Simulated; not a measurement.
Al2SiH4ClF at 2 levels of theory: results, times and hardware

Al2SiH4ClF has 9 atoms, and is taken here as neutral and with spin multiplicity 1. A run at the r²SCAN-D4/def2-SVP level (106 basis functions) took 2.2 s, on 1 thread of an Intel Xeon 6975P-C (Granite Rapids). Every run below took under ten seconds.

Neighbour distances include: Al–Cl 2.05 Å, Al–Si 2.46 to 2.49 Å, Al–Al 2.53 Å, Al–F 1.68 Å. No bond of normal length joins Al2SiHClF, H, H and H, which come within 0.85 Å. Single points, computed with an electronic-structure code. Each run used 1 thread of an Intel Xeon 6975P-C (Granite Rapids).

Method     Basis                     Energy (hartree)  HOMO–LUMO gap (eV)  Wall time  Notes
r²SCAN-D4  def2-SVP (106 functions)  −1336.22375       3.03                2.2 s      no search from other starts
HF         STO-3G (45 functions)     −1318.44464       –                   0.26 s

No cost ratio is given, since the runs differ in settings.

The r²SCAN-D4/def2-SVP run was launched with:
    dft run input.yaml --threads 1 --pin off --max-ram 2610MiB --events-out events.jsonl --progress --plain --runs-dir runs

Each time is the wall time of a single run on a host shared with other jobs, which makes it rough. The program was a development build of December 2026, and later builds may differ in speed. Unless noted, its times include a search for a lower state from other starts. Results belong to these settings; their convergence is not shown here.
